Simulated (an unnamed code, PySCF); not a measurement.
# C5H5NO: results and run times by method

C5H5NO (SMILES Oc1ccncc1) has 12 atoms, and is taken here as neutral and with spin multiplicity 1. A run at the CCSD(T)/def2-TZVPP level (287 basis functions) took 6.0 min in the unnamed code, on 4 threads of an Intel Xeon.

Neighbour distances include: C–O 1.35 Å, C–N 1.33 Å, C–C 1.38 to 1.39 Å, O–H 0.96 Å. Single points, run with the unnamed code. Each run used 4 threads of an Intel Xeon.

| Method | Basis | Energy (hartree) | Correlation energy (hartree) | HOMO–LUMO gap (eV) | Dipole (D) | Wall time | Notes |
| --- | --- | --- | --- | --- | --- | --- | --- |
| BLYP-D4 | def2-TZVPP (287 functions) | −323.55937 | – | 4.45 | – | 5.5 s |  |
| revPBE-D4 | def2-TZVPP (287 functions) | −323.58409 | – | 4.46 | – | 6.0 s |  |
| B97M-V | def2-TZVPP (287 functions) | −323.61781 | – | 5.24 | – | 13 s |  |
| r²SCAN-D4 | def2-TZVPP (287 functions) | −323.46267 | – | 4.95 | 2.79 | 9.6 s | also forces |
| HSE06-D4 | def2-TZVPP (287 functions) | −323.25633 | – | 6.16 | – | 7.0 s |  |
| PBE0-D4 | def2-TZVPP (287 functions) | −323.27362 | – | 6.93 | – | 6.6 s |  |
| r²SCAN0-D4 | def2-TZVPP (287 functions) | −323.41931 | – | 7.19 | – | 7.5 s |  |
| PBE-QIDH | def2-TZVPP (287 functions) | −323.20916 | – | – | – | 16 s | 7 frozen orbitals |
| MP2 | def2-QZVPP (549 functions) | −322.99149 | −1.29451 | – | – | 54 s | 7 frozen orbitals |
| RPA@PBE | def2-TZVPP (287 functions) | −323.49900 | −1.88303 | – | – | 9.5 s | 7 frozen orbitals |
| CCSD(T) | def2-TZVPP (287 functions) | −322.97334 | −1.29014 | – | – | 6.0 min | 7 frozen orbitals |

At the same numerical settings on the same kind of machine, PBE-QIDH/def2-TZVPP took about 2.9 times as long as BLYP-D4/def2-TZVPP, RPA@PBE/def2-TZVPP about 1.7 times and CCSD(T)/def2-TZVPP about 65 times. No ratio to BLYP-D4/def2-TZVPP is drawn for r²SCAN-D4/def2-TZVPP or MP2/def2-QZVPP, since the runs differ in settings.

Neighbour distances include: C–O 1.35 Å, C–N 1.33 Å, C–C 1.38 to 1.39 Å, O–H 0.96 Å. NMR calculations, run with PySCF 2.14.0 (with in-house routines). Settings: pcSseg-2 (322 functions); density fitting. Hardware for each run: 1 thread of an Arm Neoverse V1.

| Method | Mean C shielding (ppm) | Mean H shielding (ppm) | HOMO–LUMO gap (eV) |
| --- | --- | --- | --- |
| KT3 | 48.2 | 24.79 | 4.73 |
| ωB97X-D | 37.8 | 24.51 | 10.46 |

The CCSD(T)/def2-TZVPP run was launched with `dft run in.yaml --threads 4 --pin off --events-out ev --progress --plain --max-ram 10444MiB`.

Each time is the wall time of a single run on a host shared with other jobs, which makes it rough. The times of the unnamed code are those of a development build of December 2026. Unless noted, its times include a search for a lower state from other starts. Results belong to these settings; their convergence is not shown here.
